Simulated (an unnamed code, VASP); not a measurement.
# K2Pt at 2 levels of theory: results, times and hardware

The system is a crystal of composition K2Pt. A relaxation of cell and atoms at the r²SCAN+rVV10 level (9 atoms, 6×4×4 k mesh) took 3.4 min in the unnamed code, on 2 threads of an AMD EPYC 7R13 (Zen 3).

Starting cell: 9 atoms, space group P-62m, edges of 4.773, 8.231 and 8.231 Å, angles of 60°, 90° and 90°, 31.12 Å³ per atom. Relaxation of cell and atoms, computed with the unnamed code. Settings: plane waves to 500 eV with PAW; a 6×4×4 k mesh; no spin polarisation. r²SCAN+rVV10 took 3.4 min on 2 threads of an AMD EPYC 7R13 (Zen 3). Result: relaxed volume 31.06 Å³/atom, gap 1.23 eV.

The cell is the same as at the start above. Single point with forces and stress, run with VASP 6.6.1. Settings: plane waves to 500 eV with PAW (K_sv, Pt); a 4×4×4 k mesh; no spin polarisation; PBEsol. Result: gap 0.97 eV, pressure 0.1 GPa, largest force 0.007 eV/Å.

The r²SCAN+rVV10 run was launched with `dft run input.yaml --threads 2 --pin off --max-ram 20275MiB --backend cpu --events-out ev --progress --plain --runs-dir out`.

Each time is the wall time of a single run on a host shared with other jobs, which makes it rough. The times of the unnamed code are those of a development build of December 2026. Gaps are read on the k mesh, which can miss the band edges. Results belong to these settings; their convergence is not shown here.
